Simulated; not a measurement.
# Timings for BSiH5O3: HF and r²SCAN

BSiH5O3 (SMILES BO[SiH](O)O) has 10 atoms, and is taken here as neutral and with spin multiplicity 1. A run at the r²SCAN-D4/def2-SVP level (99 basis functions) needed 1.8 s, on 2 threads of an Arm Neoverse V1. Every run below took under ten seconds.

Neighbour distances include: Si–O 1.61 to 1.63 Å, B–O 1.31 Å, Si–H 1.45 Å, O–H 0.95 Å. Single points, computed with an electronic-structure code. Each one ran with 2 threads of an Arm Neoverse V1.
- r²SCAN-D4 (def2-SVP, 99 functions; no search from other starts): 1.8 s; energy −542.73615 hartree, HOMO–LUMO gap 6.12 eV
- HF (STO-3G, 34 functions): 0.14 s; energy −534.51213 hartree

No ratio is drawn from the two times, since the runs differ in settings.

The r²SCAN-D4/def2-SVP run was launched with `dft run input.yaml --threads 2 --pin off --max-ram 5220MiB --events-out events.jsonl --progress --plain --runs-dir runs`.

Each time is the wall time of a single run on a shared host, where other jobs can slow it. The times of the program are those of a development build of December 2026. Unless noted, its times include a search for a lower state from other starts. Results belong to these settings; their convergence is not shown here.
